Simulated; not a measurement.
How long does HSE06 take for Si64C64N?

The system is a supercell of composition Si64C64N with a charge of −1 per cell. A run at the HSE06 level (129 atoms, 1×1×1 shifted k mesh) finished in 39 s, on one NVIDIA H100 GPU and 4 threads of an AMD EPYC 7R13 (Zen 3), building on an earlier run. Every run below took under a minute.

Cell: 129 atoms, edges of 12.388 Å, angles of 60°, 10.42 Å³ per atom. Single points with forces, computed with an electronic-structure code. Settings: no spin polarisation. Hardware for each run: one NVIDIA H100 GPU and 4 threads of an AMD EPYC 7R13 (Zen 3).

Method  Basis                         k mesh         Gap (eV)  Largest force (eV/Å)  Wall time  Notes
PBE     PAW (an earlier set), 420 eV  2×2×2 shifted  0.41      0.363                 16 s       started from an earlier run; also populations and analysis of states
r²SCAN  PAW (an earlier set), 500 eV  2×2×2 shifted  0.62      0.882                 10 s
HSE06   PAW (an earlier set), 420 eV  1×1×1 shifted  1.41      0.772                 39 s       started from an earlier run; also populations and analysis of states

No ratio to PBE is drawn for r²SCAN or HSE06, since the runs differ in settings.

Each time is the wall time of a single run on a shared host, where other jobs can slow it. Other jobs may have used the GPU too. The program was a development build of December 2026, and later builds may differ in speed. Gaps lie between the cell's highest filled and lowest empty level on the k mesh. The results hold for the settings shown, and need not be converged.
